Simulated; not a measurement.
# CH6AlO: results and run times by method

CH6AlO (SMILES [OH2+][CH2][AlH2]) has 9 atoms, and is taken here with a charge of +1 and with spin multiplicity 1. A run at the CCSD(T)/def2-TZVPP level (188 basis functions) took 27 s, on 2 threads of an Arm Neoverse V2. Every run below took under a minute.

Neighbour distances include: Al–C 2.01 Å, C–O 1.52 Å, Al–H 1.56 to 1.60 Å, O–H 0.97 to 0.99 Å. Single points, run with an electronic-structure code. Settings: def2-TZVPP (188 functions). Each run used 2 threads of an Arm Neoverse V2.
- PBE-D4: 1.6 s; energy −358.82033 hartree
- r²SCAN-D4: 3.1 s; energy −359.00475 hartree
- B3LYP-D4: 1.9 s; energy −359.13538 hartree
- PBE0-D4: 1.9 s; energy −358.85321 hartree, HOMO–LUMO gap 7.51 eV
- ωB97M-V: 7.0 s; energy −359.02497 hartree
- CCSD(T) (7 frozen orbitals): 27 s; energy −358.44436 hartree, correlation energy −0.54588 hartree

At the same numerical settings on the same kind of machine, r²SCAN-D4 took about 2.0 times as long as PBE-D4, ωB97M-V about 4.5 times and CCSD(T) about 17 times.

The CCSD(T) run was launched with `dft run in.yaml --threads 2 --pin off --events-out ev --progress --plain --max-ram 4352MiB`.

Times are wall-clock times, each measured once on a shared host, where other jobs can slow it. The times of the program are those of a development build of December 2026. Unless noted, its times include a search for a lower state from other starts. The results hold for the settings shown, and need not be converged.
